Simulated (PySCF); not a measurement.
How long does PBE0 take for C6H7N?

C6H7N (SMILES [H]N=CC=C=C=CC) has 14 atoms, and is taken here as neutral and with spin multiplicity 1. An NMR calculation at the PBE0/pcSseg-1 level (154 basis functions) took 29 s in PySCF, on 1 thread of an Arm Neoverse N1. Every run below took under a minute.

Neighbour distances: C–N 1.26 Å, C–C 1.25 to 1.49 Å, N–H 1.02 Å, C–H 1.08 to 1.09 Å. NMR calculations with field gradients and a triplet excitation, computed with PySCF 2.14.0 (with in-house routines). Settings: density fitting. Hardware for each run: 1 thread of an Arm Neoverse N1.

Method    Basis                     Mean C shielding (ppm)  Mean H shielding (ppm)  HOMO–LUMO gap (eV)  Wall time
PBE0      pcSseg-1 (154 functions)  55.1                    26.31                   4.65                29 s
mPW1PW91  6-31G-J (112 functions)   64.1                    27.46                   4.70                20 s

No cost ratio is given, since the runs differ in settings.

Each time is the wall time of a single run on a host shared with other jobs, which makes it rough. The results hold for the settings shown, and need not be converged.
